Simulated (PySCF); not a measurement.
# What OLYP and PBE0 cost for CH10Ge2O2Si

CH10Ge2O2Si (SMILES C[O][GeH2][GeH2][O][SiH3]) has 16 atoms, and is taken here as neutral and with spin multiplicity 1. A run at the PBE0/def2-SVP level (174 basis functions) took 14 s in PySCF, on 1 thread of an Arm Neoverse V2.

Neighbour distances include: Ge–Ge 2.39 Å, Ge–O 1.75 to 1.77 Å, Si–O 1.63 Å, C–O 1.41 Å. Single point, run with PySCF 2.14.0 (with in-house routines). Settings: def2-SVP (174 functions); density fitting; continuum solvent, acetonitrile. PBE0 took 14 s on 1 thread of an Arm Neoverse V2. Result: energy −4636.49281 hartree, HOMO–LUMO gap 6.91 eV, dipole 1.99 D.

The geometry is the same as above. NMR calculation, run with PySCF 2.14.0 (with in-house routines). Settings: pcSseg-1 (207 functions); density fitting; continuum solvent, tetrahydrofuran. OLYP took 24 s on 1 thread of an Arm Neoverse V2. Result: mean C shielding 122.8 ppm, mean H shielding 26.82 ppm, HOMO–LUMO gap 4.73 eV.

Each time is the wall time of a single run on a host shared with other jobs, which makes it rough. The results hold for the settings shown, and need not be converged.
